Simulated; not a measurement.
# CCaFP at 2 levels of theory: results, times and hardware

CCaFP has 4 atoms, and is taken here as neutral and with spin multiplicity 1. A run at the r²SCAN-D4/def2-SVP level (70 basis functions) needed 2.4 s, on 1 thread of an Arm Neoverse V1. Every run below took under ten seconds.

Neighbour distances: Ca–P 2.77 Å, Ca–F 1.87 Å, Ca–C 2.23 Å, C–P 1.59 Å. Single points, run with an electronic-structure code. Each one ran with 1 thread of an Arm Neoverse V1.

| Method | Basis | Energy (hartree) | Wall time | Notes |
| --- | --- | --- | --- | --- |
| r²SCAN-D4 | def2-SVP (70 functions) | −1156.47948 | 2.4 s | no search from other starts |
| HF | STO-3G (32 functions) | −1142.09270 | 0.20 s |  |

No ratio is drawn from the two times, since the runs differ in settings.

The r²SCAN-D4/def2-SVP run was launched with `dft run input.yaml --threads 1 --pin off --max-ram 2610MiB --events-out events.jsonl --progress --plain --runs-dir runs`.

Times are wall-clock times, each measured once on a host shared with other jobs, which makes it rough. The program was a development build of December 2026, and later builds may differ in speed. Unless noted, its times include a search for a lower state from other starts. The results hold for the settings shown, and need not be converged.
